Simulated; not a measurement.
# The cost of calculations on CPSi

CPSi has 3 atoms, and is taken here with a charge of +1 and with spin multiplicity 3, which need not be its ground state. A run at the CCSDT(Q)/cc-pVTZ level (98 basis functions) needed 41 s, on one NVIDIA H100 GPU and 2 threads of an AMD EPYC 7R13 (Zen 3).

Neighbour distances: C–P 1.58 Å, Si–C 1.75 Å. Single points, run with an electronic-structure code.

| Method | Basis | Energy (hartree) | Correlation energy (hartree) | Wall time | Hardware | Notes |
| --- | --- | --- | --- | --- | --- | --- |
| PBE | cc-pVTZ (98 functions) | −668.16182 | – | 8.0 s | 1 × NVIDIA H100 + 2 threads, AMD EPYC 7R13 (Zen 3) | unrestricted |
| r²SCAN | cc-pVTZ (98 functions) | −668.43338 | – | 14 s | 1 × NVIDIA H100 + 2 threads, AMD EPYC 7R13 (Zen 3) | unrestricted |
| HF | cc-pVTZ (98 functions) | −667.15947 | – | 17 s | 1 thread, AMD EPYC 7R13 (Zen 3) | unrestricted |
| B3LYP | cc-pVTZ (98 functions) | −668.54350 | – | 8.5 s | 1 × NVIDIA H100 + 2 threads, AMD EPYC 7R13 (Zen 3) | unrestricted |
| PBE0 | cc-pVTZ (98 functions) | −668.20356 | – | 8.5 s | 1 × NVIDIA H100 + 2 threads, AMD EPYC 7R13 (Zen 3) | unrestricted |
| ωB97M-V | cc-pVTZ (98 functions) | −668.46164 | – | 9.0 s | 1 × NVIDIA H100 + 2 threads, AMD EPYC 7R13 (Zen 3) | unrestricted |
| B2PLYP | cc-pVTZ (98 functions) | −668.23300 | – | 12 s | 1 × NVIDIA H100 + 2 threads, AMD EPYC 7R13 (Zen 3) | 11 frozen orbitals; unrestricted |
| MP2 | cc-pVDZ (50 functions) | −667.36458 | −0.24721 | 41 s | 1 thread, AMD EPYC | 11 frozen orbitals; restricted open-shell |
| RPA@PBE | cc-pVTZ (98 functions) | −667.69088 | −0.60059 | 27 s | 1 × NVIDIA H100 + 2 threads, AMD EPYC 7R13 (Zen 3) | 11 frozen orbitals; unrestricted |
| CCSD(T) | cc-pVTZ (98 functions) | −667.51628 | −0.36910 | 22 s | 1 × NVIDIA H100 + 2 threads, AMD EPYC 7R13 (Zen 3) | 11 frozen orbitals; unrestricted |
| CCSD(T) | def2-QZVPP (197 functions) | −667.54771 | −0.38783 | 4.8 min | 4 threads, Arm Neoverse V1 | 11 frozen orbitals; unrestricted |
| CCSDT(Q) | cc-pVTZ (98 functions) | −667.52287 | −0.37569 | 41 s | 1 × NVIDIA H100 + 2 threads, AMD EPYC 7R13 (Zen 3) | 11 frozen orbitals; unrestricted |

No ratio to PBE/cc-pVTZ is drawn for the higher levels, because of different hardware or settings or searches for a lower state. Some correlated runs don't start from the lowest Hartree–Fock determinant. ⟨S²⟩ of the unrestricted determinant reaches 2.37, against 2.00 for a pure spin state. CCSDT(Q)/cc-pVTZ lies 6.59 millihartree below CCSD(T)/cc-pVTZ. The T1 diagnostic reaches 0.082, so coupled cluster is less dependable here than usual.

The CCSDT(Q)/cc-pVTZ run was launched with `dft run in.yaml --threads 2 --pin off --events-out ev --progress --plain --max-ram 24576MiB --backend cuda --devices 0, --max-vram 18GiB`.

Each time is the wall time of a single run on a host shared with other jobs, which makes it rough. Other jobs may have used the GPU too. The program was a development build of December 2026, and later builds may differ in speed. Unless noted, its times include a search for a lower state from other starts. Results belong to these settings; their convergence is not shown here.
